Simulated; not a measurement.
# P3Se7: results and run times by method

P3Se7 has 10 atoms, and is taken here with a charge of +1 and with spin multiplicity 3, which need not be its ground state. A run at the PBE0-D4/def2-SVP level (278 basis functions) finished in 2.0 min, on 6 threads of an Intel Xeon at 2.5 GHz. Every run below took under five minutes.

Neighbour distances: Se–Se 2.32 to 2.91 Å, P–Se 2.10 to 2.35 Å, P–P 2.28 Å. Single points, run with an electronic-structure code. Settings: def2-SVP (278 functions); unrestricted; no search from other starts. Hardware for each run: 6 threads of an Intel Xeon at 2.5 GHz.
- PBE-D4 (started from an earlier run): 27 s; energy −17829.55743 hartree
- PBE0-D4: 2.0 min; energy −17830.11989 hartree

No ratio is drawn from the two times, since the runs differ in settings.

The PBE0-D4 run was launched with `dft run in.yaml --threads 6 --pin off --events-out ev --progress --plain --max-ram 7833MiB`.

Each time is the wall time of a single run on a host shared with other jobs, which makes it rough. The program was a development build of December 2026, and later builds may differ in speed. The results hold for the settings shown, and need not be converged.
